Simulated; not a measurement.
Timings for C4H2BrClN2: r²SCAN, CCSD(T) and more

C4H2BrClN2 (SMILES Clc1cc(Br)ncn1) has 10 atoms, and is taken here as neutral and with spin multiplicity 1. A run at the CCSD(T)/def2-SVP level (144 basis functions) took 75 s, on 2 threads of an Arm Neoverse V2. Every run below took under five minutes.

Neighbour distances include: C–Br 1.88 Å, C–Cl 1.72 Å, C–N 1.32 to 1.33 Å, C–C 1.39 to 1.40 Å. Single points, computed with an electronic-structure code. Each run used 2 threads of an Arm Neoverse V2.

Method   Basis                       Energy (hartree)  Correlation energy (hartree)  Wall time  Notes
MP2      def2-TZVPP (304 functions)  −3295.01496       −1.46876                      20 s       20 frozen orbitals
CCSD(T)  def2-SVP (144 functions)    −3294.03707       −1.26407                      75 s       20 frozen orbitals

No ratio is drawn from the two times, since the runs differ in settings.

Another geometry was used too. Neighbour distances include: C–Br 1.89 Å, C–Cl 1.71 Å, C–N 1.32 Å, C–C 1.39 Å. Single point, run with an electronic-structure code. Settings: def2-SVP (144 functions); no search from other starts. r²SCAN-D4 took 4.2 s on 2 threads of an Arm Neoverse V2. Result: energy −3296.65250 hartree, HOMO–LUMO gap 4.42 eV.

The CCSD(T)/def2-SVP run was launched with:
    dft run input.yaml --threads 2 --pin off --max-ram 5220MiB --events-out events.jsonl --progress --plain --runs-dir runs

Times are wall-clock times, each measured once on a shared host, where other jobs can slow it. The program was a development build of December 2026, and later builds may differ in speed. Unless noted, its times include a search for a lower state from other starts. Results belong to these settings; their convergence is not shown here.
